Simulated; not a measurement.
# What PBE and CCSD(T) cost for C2H7FGaN

C2H7FGaN has 12 atoms, and is taken here as neutral and with spin multiplicity 1. A run at the CCSD(T)/def2-TZVPP level (270 basis functions) needed 6.6 min, on 4 threads of an Arm Neoverse V2. Every run below took under ten minutes.

Neighbour distances include: Ga–F 1.80 Å, Ga–C 2.08 Å, C–N 1.29 to 1.45 Å, Ga–H 1.58 to 1.59 Å. Single points, run with an electronic-structure code. Each run used 4 threads of an Arm Neoverse V2.

| Method | Basis | Energy (hartree) | Correlation energy (hartree) | HOMO–LUMO gap (eV) | Dipole (D) | Wall time | Notes |
| --- | --- | --- | --- | --- | --- | --- | --- |
| PBE-D4 | def2-TZVPP (270 functions) | −2159.40209 | – | 2.80 | 8.88 | 3.0 s | also forces |
| r²SCAN-D4 | def2-TZVPP (270 functions) | −2159.83278 | – | 3.30 | 9.02 | 6.0 s | also forces |
| PBE0-D4 | def2-TZVPP (270 functions) | −2159.45523 | – | 5.15 | – | 3.8 s |  |
| ωB97M-V | def2-TZVPP (270 functions) | −2159.76333 | – | 9.59 | 9.17 | 14 s | also forces |
| ωB97X-V | def2-TZVPP (270 functions) | −2159.71273 | – | 9.84 | – | 9.5 s |  |
| B2PLYP | def2-TZVPP (270 functions) | −2159.42580 | – | – | – | 7.5 s | 13 frozen orbitals |
| MP2 | def2-QZVPP (527 functions) | −2158.43366 | −1.33919 | – | – | 32 s | 13 frozen orbitals |
| CCSD(T) | def2-TZVPP (270 functions) | −2158.14728 | −1.10444 | – | – | 6.6 min | 13 frozen orbitals |

On like hardware and at like settings, r²SCAN-D4/def2-TZVPP took about 2.0 times as long as PBE-D4/def2-TZVPP, and ωB97M-V/def2-TZVPP about 4.7 times. No ratio to PBE-D4/def2-TZVPP is drawn for the other higher levels, since the runs differ in settings.

The CCSD(T)/def2-TZVPP run was launched with `dft run in.yaml --threads 4 --pin off --events-out ev --progress --plain --max-ram 10444MiB`.

Each time is the wall time of a single run on a host shared with other jobs, which makes it rough. The program was a development build of December 2026, and later builds may differ in speed. Unless noted, its times include a search for a lower state from other starts. The results hold for the settings shown, and need not be converged.
